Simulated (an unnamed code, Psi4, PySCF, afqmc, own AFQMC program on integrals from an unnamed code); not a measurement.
# How long does AFQMC/CISD take for CO?

CO has 2 atoms, and is taken here with a charge of +1 and with spin multiplicity 2. A run at the AFQMC/CISD/cc-pVQZ level (110 basis functions) needed 4.0 min in afqmc, on one NVIDIA H100 GPU and 2 threads of an AMD EPYC 7R13 (Zen 3), building on an earlier run.

Neighbour distances: C–O 1.11 Å. The geometry need not be a minimum. Single points, run with the unnamed code.

| Method | Basis | Energy (hartree) | Correlation energy (hartree) | Notes |
| --- | --- | --- | --- | --- |
| PBE | cc-pVDZ (28 functions) | −112.68860 | – | unrestricted |
| r²SCAN | cc-pVDZ (28 functions) | −112.75351 | – | unrestricted |
| HF | cc-pVDZ (28 functions) | −112.27221 | – | unrestricted |
| B3LYP | cc-pVDZ (28 functions) | −112.80453 | – | unrestricted |
| PBE0 | cc-pVDZ (28 functions) | −112.68243 | – | unrestricted |
| ωB97M-V | cc-pVDZ (28 functions) | −112.78103 | – | unrestricted |
| B2PLYP | cc-pVDZ (28 functions) | −112.72103 | – | 2 frozen orbitals; unrestricted |
| MP2 | 6-31G (18 functions) | −112.39457 | −0.22082 | no frozen orbitals; restricted open-shell; also forces |
| RPA@PBE | cc-pVDZ (28 functions) | −112.65655 | −0.40994 | 2 frozen orbitals; unrestricted |
| MRCISD+Q(3,3) | cc-pVDZ (28 functions) | −112.55079 | – | frozen core; restricted open-shell |
| CCSD(T) | cc-pVDZ (28 functions) | −112.55310 | −0.28088 | 2 frozen orbitals; unrestricted |
| CCSD(T) | def2-QZVPP (114 functions) | −112.67383 | −0.36035 | 2 frozen orbitals; unrestricted |
| CCSDT(Q) | cc-pVDZ (28 functions) | −112.55641 | −0.28419 | 2 frozen orbitals; unrestricted |
| CCSDTQ | cc-pVDZ (28 functions) | −112.55593 | −0.28372 | 2 frozen orbitals; unrestricted |
| full CI | cc-pVDZ (28 functions) | −112.55602 | – | 2 frozen orbitals; restricted open-shell |

No ratio to PBE/cc-pVDZ is drawn for the higher levels, because of different hardware or settings or searches for a lower state. ⟨S²⟩ of the unrestricted determinant reaches 0.95, against 0.75 for a pure spin state. CCSDTQ/cc-pVDZ lies 2.83 millihartree below CCSD(T)/cc-pVDZ. The T1 diagnostic reaches 0.053, so coupled cluster is less dependable here than usual.

Another geometry was used too. Neighbour distances: C–O 1.20 Å. Single point, computed with afqmc (an in-house AFQMC program). Settings: cc-pVQZ (110 functions); restricted open-shell; 9 correlated electrons; integrals made beforehand. AFQMC/CISD (phaseless, with the CISD trial state; statistical error 0.35 millihartree; time includes a release of the constraint) took 4.0 min on one NVIDIA H100 GPU and 2 threads of an AMD EPYC 7R13 (Zen 3). Result: energy −112.66250 hartree.

Another geometry was used too. Neighbour distances: C–O 1.12 Å. Single points, computed with Psi4 1.11. Settings: aug-cc-pVTZ (92 functions); unrestricted.

| Method | Energy (hartree) | Correlation energy (hartree) | Notes |
| --- | --- | --- | --- |
| revPBE | −112.81950 | – |  |
| TPSS | −112.86106 | – |  |
| HF | −112.30185 | – | also forces |
| ωB97M-V | −112.81179 | – |  |
| B2PLYP | −112.77219 | – | 2 frozen orbitals; density fitting for correlation |
| MP2 | −112.61591 | −0.31406 | 2 frozen orbitals |
| MP3 | −112.61158 | −0.30973 | 2 frozen orbitals |
| CCSD(T) | −112.64887 | −0.34701 | 2 frozen orbitals |

⟨S²⟩ of the unrestricted determinant reaches 0.99, against 0.75 for a pure spin state. MP2 gives 91 % of the correlation energy of CCSD(T). The T1 diagnostic reaches 0.079, so coupled cluster is less dependable here than usual.

Neighbour distances: C–O 1.11 Å. Single points, computed with PySCF 2.14.0 (with in-house routines). Settings: unrestricted.

| Method | Basis | Energy (hartree) | Correlation energy (hartree) | Notes |
| --- | --- | --- | --- | --- |
| PBE-D3(BJ) | ma-def2-TZVP (70 functions) | −112.72563 | – | density fitting |
| r²SCAN-D3(BJ) | ma-def2-TZVP (70 functions) | −112.79073 | – | density fitting |
| HF | aug-cc-pVTZ (92 functions) | −112.30361 | – | density fitting |
| HSE06 | ma-def2-TZVP (70 functions) | −112.72873 | – | density fitting |
| MP2 | aug-cc-pVTZ (92 functions) | −112.61827 | −0.31455 | 2 frozen orbitals |
| CCSD(T) | aug-cc-pVTZ (92 functions) | −112.64871 | −0.34499 | 2 frozen orbitals |

No ratio to PBE-D3(BJ)/ma-def2-TZVP is drawn for the higher levels, because of different hardware or settings or a very short run. ⟨S²⟩ of the unrestricted determinant reaches 0.96, against 0.75 for a pure spin state. MP2/aug-cc-pVTZ gives 91 % of the correlation energy of CCSD(T)/aug-cc-pVTZ. The T1 diagnostic reaches 0.072, so coupled cluster is less dependable here than usual.

The AFQMC/CISD/cc-pVQZ run was launched with `afqmc ham --method phaseless --trial cisd --walkers 400 --populations 10 --least-time 60 --time-step 0.005 --steps-per-block 50 --equilibration-blocks 28 --max-blocks 4000 --target-error 0.00018 --factor-cut 1e-05 --start spin_pure --seed 6842 --release-times 0.24,0.51,0.99,1.62,2.4 --release-step 0.03 --release-every 3 --taylor-order 6`.

Times are wall-clock times, each measured once on a host shared with other jobs, which makes it rough. Other jobs may have used the GPU too. The unnamed code was a development build of December 2026. The results hold for the settings shown, and need not be converged.
